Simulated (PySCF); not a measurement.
The cost of calculations on HfNH3OF2

HfNH3OF2 has 8 atoms, and is taken here as neutral and with spin multiplicity 1. A run at the B3LYP/def2-SVP level (103 basis functions) needed 50 s in PySCF, on 1 thread of an Intel Xeon at 2.7 GHz. Every run below took under five minutes.

Neighbour distances include: Hf–F 1.86 to 1.88 Å, Hf–O 1.86 Å, Hf–N 2.00 Å, Hf–H 2.35 Å. Single points with forces, computed with PySCF 2.14.0. Settings: core potential. Each run used 1 thread of an Intel Xeon at 2.7 GHz.

Method  Basis                      Energy (hartree)  HOMO–LUMO gap (eV)  Dipole (D)  Wall time
PBE     def2-TZVP (182 functions)  −379.58819        4.76                1.91        2.5 min
r²SCAN  def2-SVP (103 functions)   −379.35452        5.48                2.10        70 s
HF      def2-SVP (103 functions)   −377.39566        13.06               2.35        20 s
B3LYP   def2-SVP (103 functions)   −379.49791        6.35                2.13        50 s
PBE0    def2-SVP (103 functions)   −379.13290        6.97                2.16        59 s

With matching settings and hardware, B3LYP/def2-SVP took about 0.71 times as long as r²SCAN/def2-SVP. A ratio under one can come from fewer iterations or a quieter host. No ratio to r²SCAN/def2-SVP is drawn for PBE0/def2-SVP, because of possibly different loads on the hosts.

The B3LYP/def2-SVP run was launched with:
    OMP_NUM_THREADS=1 python calc.py

Each time is the wall time of a single run on a shared host, where other jobs can slow it. Results belong to these settings; their convergence is not shown here.
